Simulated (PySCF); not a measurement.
# C6H11FO at 2 levels of theory: results, times and hardware

C6H11FO (SMILES COC=CCCCF) has 19 atoms, and is taken here as neutral and with spin multiplicity 1. An NMR calculation at the B97-2/pcSseg-1 level (191 basis functions) took 25 s in PySCF, on 1 thread of an Intel Xeon Platinum 8581C (Emerald Rapids). Every run below took under a minute.

Neighbour distances: C–F 1.38 Å, C–O 1.36 to 1.41 Å, C–C 1.33 to 1.53 Å, C–H 1.08 to 1.10 Å. NMR calculation, computed with PySCF 2.14.0 (with in-house routines). Settings: pcSseg-1 (191 functions); density fitting; continuum solvent, dichloromethane. B97-2 took 25 s on 1 thread of an Intel Xeon Platinum 8581C (Emerald Rapids). Result: mean C shielding 108.5 ppm, mean H shielding 28.19 ppm, HOMO–LUMO gap 6.94 eV.

Another geometry was used too. Neighbour distances: C–F 1.37 Å, C–O 1.37 to 1.41 Å, C–C 1.33 to 1.54 Å, C–H 1.08 to 1.10 Å. NMR calculation, computed with PySCF 2.14.0 (with in-house routines). Settings: pcSseg-1 (191 functions); density fitting. KT3 took 34 s on 1 thread of an Intel Xeon Platinum 8581C (Emerald Rapids). Result: mean C shielding 108.0 ppm, mean H shielding 28.11 ppm, HOMO–LUMO gap 5.06 eV.

Times are wall-clock times, each measured once on a shared host, where other jobs can slow it. Results belong to these settings; their convergence is not shown here.
